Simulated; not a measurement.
# What HF and r²SCAN cost for C2H5BClGa

C2H5BClGa has 10 atoms, and is taken here as neutral and with spin multiplicity 1. A run at the r²SCAN-D4/def2-SVP level (117 basis functions) needed 2.8 s, on 2 threads of an Arm Neoverse V1. Every run below took under ten seconds.

Neighbour distances include: Ga–Cl 2.16 Å, Ga–B 2.54 Å, C–C 1.34 Å, B–C 1.56 Å. Single points, run with an electronic-structure code. Each run used 2 threads of an Arm Neoverse V1.

| Method | Basis | Energy (hartree) | Wall time | Notes |
| --- | --- | --- | --- | --- |
| r²SCAN-D4 | def2-SVP (117 functions) | −2488.56762 | 2.8 s | no search from other starts |
| HF | STO-3G (47 functions) | −2457.51490 | 0.62 s |  |

No ratio is drawn from the two times, since the runs differ in settings.

The r²SCAN-D4/def2-SVP run was launched with `dft run input.yaml --threads 2 --pin off --max-ram 4350MiB --events-out events.jsonl --progress --plain --runs-dir runs`.

Each time is the wall time of a single run on a shared host, where other jobs can slow it. The times of the program are those of a development build of December 2026. Unless noted, its times include a search for a lower state from other starts. The results hold for the settings shown, and need not be converged.
